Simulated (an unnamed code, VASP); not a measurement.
# How long does r²SCAN take for HCl?

The system is a crystal of composition HCl. A run at the r²SCAN level (2 atoms, 12×12×12 k mesh) took 1.2 s in the unnamed code, on 4 threads of an Arm Neoverse N1.

Cell: 2 atoms, space group Fm-3m, edges of 3.215 Å, angles of 60°, 11.75 Å³ per atom. Single points with forces and stress, run with the unnamed code. Settings: no spin polarisation. Each one ran with 4 threads of an Arm Neoverse N1.

| Method | Basis | k mesh | Gap (eV) | Pressure (GPa) | Wall time |
| --- | --- | --- | --- | --- | --- |
| PBE | PAW, 420 eV | 6×6×6 | none | 0.0 | 0.35 s |
| r²SCAN | PAW, 500 eV | 12×12×12 | none | −0.9 | 1.2 s |

No ratio is drawn from the two times, since the runs differ in settings.

Starting cell: 2 atoms, space group Fm-3m, edges of 3.882 Å, angles of 60°, 20.68 Å³ per atom. Relaxation of cell and atoms, computed with VASP 6.6.1. Settings: plane waves to 600 eV with PAW (Cl, H); a 6×6×6 shifted k mesh; no spin polarisation; symmetry off. r²SCAN result: relaxed volume 11.51 Å³/atom, no gap.

The r²SCAN (unnamed code) run was launched with `dft run input.yaml --threads 4 --pin off --max-ram 7168MiB --backend cpu --events-out ev --progress --plain --runs-dir out`.

Each time is the wall time of a single run on a shared host, where other jobs can slow it. The unnamed code was a development build of December 2026, and later builds may differ in speed. The results hold for the settings shown, and need not be converged.
